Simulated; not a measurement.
GeSi3H at 2 levels of theory: results, times and hardware

GeSi3H (SMILES [Si]=[SiH][Si]#[Ge]) has 5 atoms, and is taken here as neutral and with spin multiplicity 2. A run at the r²SCAN-D4/def2-SVP level (91 basis functions) took 5.7 s, on 2 threads of an AMD EPYC 7R43 (Zen 3). Every run below took under ten seconds.

Neighbour distances: Ge–Si 2.19 Å, Si–Si 2.20 to 2.25 Å, Si–H 1.58 Å. Single points, computed with an electronic-structure code. Settings: unrestricted. Each run used 2 threads of an AMD EPYC 7R43 (Zen 3).

Method     Basis                    Energy (hartree)  Wall time  Notes
r²SCAN-D4  def2-SVP (91 functions)  −2945.30589       5.7 s      no search from other starts
HF         STO-3G (46 functions)    −2908.87596       9.0 s

No ratio is drawn from the two times, since the runs differ in settings. ⟨S²⟩ of the unrestricted determinant reaches 2.16, against 0.75 for a pure spin state.

The r²SCAN-D4/def2-SVP run was launched with:
    dft run input.yaml --threads 2 --pin off --max-ram 4350MiB --events-out events.jsonl --progress --plain --runs-dir runs

Each time is the wall time of a single run on a host shared with other jobs, which makes it rough. The program was a development build of December 2026, and later builds may differ in speed. Unless noted, its times include a search for a lower state from other starts. The results hold for the settings shown, and need not be converged.
